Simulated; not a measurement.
# How long does PBE0 take for Ga3H4?

Ga3H4 has 7 atoms, and is taken here with a charge of +1 and with spin multiplicity 1. A run at the PBE0-D4/def2-TZVP level (168 basis functions) took 2.2 s, on 4 threads of an Arm Neoverse V2. Every run below took under ten seconds.

Neighbour distances: Ga–Ga 2.46 to 2.67 Å, Ga–H 1.57 to 1.80 Å. Single points, computed with an electronic-structure code. Settings: def2-TZVP (168 functions); no search from other starts. Each run used 4 threads of an Arm Neoverse V2.
- PBE-D4 (started from an earlier run): 1.4 s; energy −5775.79084 hartree, HOMO–LUMO gap 1.65 eV
- r²SCAN-D4 (started from an earlier run): 3.0 s; energy −5776.62493 hartree, HOMO–LUMO gap 1.89 eV
- PBE0-D4: 2.2 s; energy −5775.90248 hartree, HOMO–LUMO gap 3.25 eV

No ratio to PBE-D4 is drawn for r²SCAN-D4 or PBE0-D4, because of different settings or a start from an earlier run.

The PBE0-D4 run was launched with `dft run in.yaml --threads 4 --pin off --events-out ev --progress --plain --max-ram 4787MiB`.

Times are wall-clock times, each measured once on a host shared with other jobs, which makes it rough. The times of the program are those of a development build of December 2026. The results hold for the settings shown, and need not be converged.
